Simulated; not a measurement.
# Timings for LuPdSn: PBE and r²SCAN

The system is a crystal of composition LuPdSn. A relaxation of cell and atoms at the r²SCAN level (12 atoms, 4×8×4 k mesh) finished in 3.8 min, on 8 threads of an Arm Neoverse V2. Every run below took under five minutes.

Starting cell: 12 atoms, space group Pnma, edges of 7.206, 4.598 and 7.823 Å, angles of 90°, 21.60 Å³ per atom. Relaxation of cell and atoms, run with an electronic-structure code. Settings: plane waves to 500 eV with PAW; a 4×8×4 k mesh; no spin polarisation. r²SCAN took 3.8 min on 8 threads of an Arm Neoverse V2. Result: relaxed volume 21.07 Å³/atom, no gap.

Starting cell: 12 atoms, space group Pnma, edges of 7.224, 4.626 and 7.893 Å, angles of 90°, 21.98 Å³ per atom. Relaxation of cell and atoms, run with an electronic-structure code. Settings: plane waves to 420 eV with PAW; a 4×8×4 k mesh; no spin polarisation. PBE took 2.3 min on 8 threads of an Arm Neoverse V2. Result: relaxed volume 21.54 Å³/atom, no gap.

The r²SCAN run was launched with `dft run input.yaml --threads 8 --pin off --max-ram 14336MiB --backend cpu --events-out ev --progress --plain --runs-dir out`.

Each time is the wall time of a single run on a host shared with other jobs, which makes it rough. The program was a development build of December 2026, and later builds may differ in speed. The results hold for the settings shown, and need not be converged.
